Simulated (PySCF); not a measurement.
# C5H7DyO2 at 2 levels of theory: results, times and hardware

C5H7DyO2 has 15 atoms, and is taken here as neutral and with spin multiplicity 1. A run at the CAM-B3LYP level (166 basis functions) needed 47 s in PySCF, on 4 threads of an Intel Xeon at 2.5 GHz (Skylake/Cascade Lake), building on an earlier run.

Neighbour distances include: Dy–O 2.04 Å, Dy–C 2.69 to 2.70 Å, C–C 1.41 to 1.42 Å, O–H 0.96 Å. Single points with forces, run with PySCF 2.14.0. Settings: Dy lcecp-1-SVP with ECP55, C def2-SVP, H def2-SVP, O def2-SVP (166 functions); density fitting; 9 f electrons in the core, outside the multiplicity; started from an earlier run. Each one ran with 4 threads of an Intel Xeon at 2.5 GHz (Skylake/Cascade Lake).
- BP86: 38 s; energy −382.23152 hartree, HOMO–LUMO gap 3.60 eV, dipole 0.87 D
- CAM-B3LYP: 47 s; energy −381.97908 hartree, HOMO–LUMO gap 7.31 eV, dipole 0.77 D

No cost ratio is given, because of a start from an earlier run.

The CAM-B3LYP run was launched with `OMP_NUM_THREADS=4 python run.py`.

Times are wall-clock times, each measured once on a shared host, where other jobs can slow it. The results hold for the settings shown, and need not be converged.
